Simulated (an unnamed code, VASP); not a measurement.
# The cost of calculations on Zr7B14

The system is a slab of composition Zr7B14. A relaxation of the atoms at the r²SCAN+rVV10 level (21 atoms, 9×7×1 k mesh) finished in 11 min in the unnamed code, on 4 threads of an Intel Xeon at 2.5 GHz (Skylake/Cascade Lake).

Starting cell: 21 atoms, edges of 3.531, 5.491 and 23.511 Å, angles of 90°. Relaxation of the atoms, computed with the unnamed code. Settings: plane waves to 500 eV with PAW (an earlier set); a 9×7×1 k mesh; no spin polarisation. r²SCAN+rVV10 took 11 min on 4 threads of an Intel Xeon at 2.5 GHz (Skylake/Cascade Lake). Result: no gap.

Another structure of this composition, at the start: 21 atoms, edges of 3.536, 5.498 and 23.522 Å, angles of 90°. Relaxation of the atoms, computed with VASP 6.6.1. Settings: plane waves to 450 eV with PAW (B, Zr_sv); an 8×5×1 k mesh; no spin polarisation; PBE. Result: no gap.

The r²SCAN+rVV10 run was launched with `dft run input.yaml --threads 4 --pin off --max-ram 12288MiB --backend cpu --events-out ev --progress --plain --runs-dir out`.

Times are wall-clock times, each measured once on a host shared with other jobs, which makes it rough. The unnamed code was a development build of December 2026, and later builds may differ in speed. The results hold for the settings shown, and need not be converged.
